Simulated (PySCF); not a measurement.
# Timings for YbH2O2: BLYP, TPSSh and more

YbH2O2 has 5 atoms, and is taken here with a charge of +1 and with spin multiplicity 1. A run at the TPSSh level (71 basis functions) took 2.3 s in PySCF, on 2 threads of an AMD EPYC 9R45 (Zen 5), building on an earlier run.

Neighbour distances: Yb–O 1.92 Å, O–H 0.96 Å. Single points with forces, run with PySCF 2.14.0. Settings: Yb lcecp-1-SVP with ECP59, O def2-SVP, H def2-SVP (71 functions); density fitting; 13 f electrons in the core, outside the multiplicity; started from an earlier run. Each one ran with 2 threads of an AMD EPYC 9R45 (Zen 5).

| Method | Energy (hartree) | HOMO–LUMO gap (eV) | Wall time |
| --- | --- | --- | --- |
| BLYP | −190.77878 | 3.79 | 2.0 s |
| M06-L | −190.81988 | 5.22 | 2.6 s |
| HF | −189.65926 | 12.69 | 0.80 s |
| TPSSh | −190.81809 | 5.21 | 2.3 s |

No ratio to BLYP is drawn for M06-L or TPSSh, because of a start from an earlier run.

The TPSSh run was launched with `OMP_NUM_THREADS=2 python run.py`.

Times are wall-clock times, each measured once on a shared host, where other jobs can slow it. The results hold for the settings shown, and need not be converged.
